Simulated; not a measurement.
# What PBE and r²SCAN cost for YTl

The system is a crystal of composition YTl. A run at the r²SCAN level (8 atoms, 4×8×6 k mesh) took 57 s, on 1 thread of an Intel Xeon Platinum 8488C (Sapphire Rapids). Every run below took under five minutes.

Starting cell: 8 atoms, space group Pnma, edges of 8.335, 4.496 and 6.144 Å, angles of 90°, 28.78 Å³ per atom. Relaxation of cell and atoms, run with an electronic-structure code. Settings: plane waves to 420 eV with PAW; a 4×8×6 k mesh; no spin polarisation. PBE took 2.6 min on 1 thread of an Intel Xeon Platinum 8488C (Sapphire Rapids). Result: relaxed volume 28.83 Å³/atom, no gap.

Another cell: 8 atoms, space group Pnma, edges of 8.369, 4.450 and 6.192 Å, angles of 90°, 28.83 Å³ per atom. Single point with forces and stress, computed with an electronic-structure code. Settings: plane waves to 500 eV with PAW; a 4×8×6 k mesh; no spin polarisation. r²SCAN took 57 s on 1 thread of an Intel Xeon Platinum 8488C (Sapphire Rapids). Result: no gap, pressure −1.1 GPa, largest force 0.142 eV/Å.

The r²SCAN run was launched with `dft run input.yaml --threads 1 --pin off --max-ram 2560MiB --backend cpu --events-out ev --progress --plain --runs-dir out`.

Each time is the wall time of a single run on a host shared with other jobs, which makes it rough. The times of the program are those of a development build of December 2026. Results belong to these settings; their convergence is not shown here.
